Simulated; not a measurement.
# The cost of calculations on Ge5Te5

Ge5Te5 has 10 atoms, and is taken here as neutral and with spin multiplicity 1. A run at the PBE0-D4/def2-SVP level (290 basis functions) finished in 58 s, on 4 threads of an Arm Neoverse V1, building on an earlier run. Every run below took under a minute.

Neighbour distances: Ge–Te 2.56 to 3.11 Å, Ge–Ge 2.58 to 2.96 Å. Single points, computed with an electronic-structure code. Settings: def2-SVP (290 functions); no search from other starts; core potential; started from an earlier run. Hardware for each run: 4 threads of an Arm Neoverse V1.
- PBE-D4: 14 s; energy −11722.65344 hartree, HOMO–LUMO gap 1.34 eV
- r²SCAN-D4: 32 s; energy −11724.68848 hartree, HOMO–LUMO gap 1.49 eV
- PBE0-D4 (also forces): 58 s; energy −11722.96978 hartree, HOMO–LUMO gap 2.62 eV, dipole 1.80 D

No ratio to PBE-D4 is drawn for r²SCAN-D4 or PBE0-D4, because of different settings or a start from an earlier run.

The PBE0-D4 run was launched with `dft run in.yaml --threads 4 --pin off --events-out ev --progress --plain --max-ram 6963MiB`.

Times are wall-clock times, each measured once on a shared host, where other jobs can slow it. The times of the program are those of a development build of December 2026. The results hold for the settings shown, and need not be converged.
